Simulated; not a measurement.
# How long does PBE0 take for C8H15ClN2?

C8H15ClN2 (SMILES CCCCn1cc[n+](C)c1.[Cl-]) has 26 atoms, and is taken here as neutral and with spin multiplicity 3, which need not be its ground state. A run at the PBE0-D4/def2-TZVP level (437 basis functions) finished in 47 s, on 4 threads of an Arm Neoverse V2. Every run below took under a minute.

Neighbour distances: C–N 1.37 to 1.46 Å, C–C 1.37 to 1.53 Å, C–H 1.09 to 1.11 Å. No bond of normal length joins C8H15N2 and Cl, which come within 2.36 Å. Single points, computed with an electronic-structure code. Settings: def2-TZVP (437 functions); unrestricted; no search from other starts. Each run used 4 threads of an Arm Neoverse V2.
- PBE-D4 (started from an earlier run): 43 s; energy −882.89774 hartree
- PBE0-D4: 47 s; energy −882.97380 hartree

No ratio is drawn from the two times, since the runs differ in settings.

The PBE0-D4 run was launched with `dft run in.yaml --threads 4 --pin off --events-out ev --progress --plain --max-ram 6963MiB`.

Each time is the wall time of a single run on a shared host, where other jobs can slow it. The program was a development build of December 2026, and later builds may differ in speed. Results belong to these settings; their convergence is not shown here.
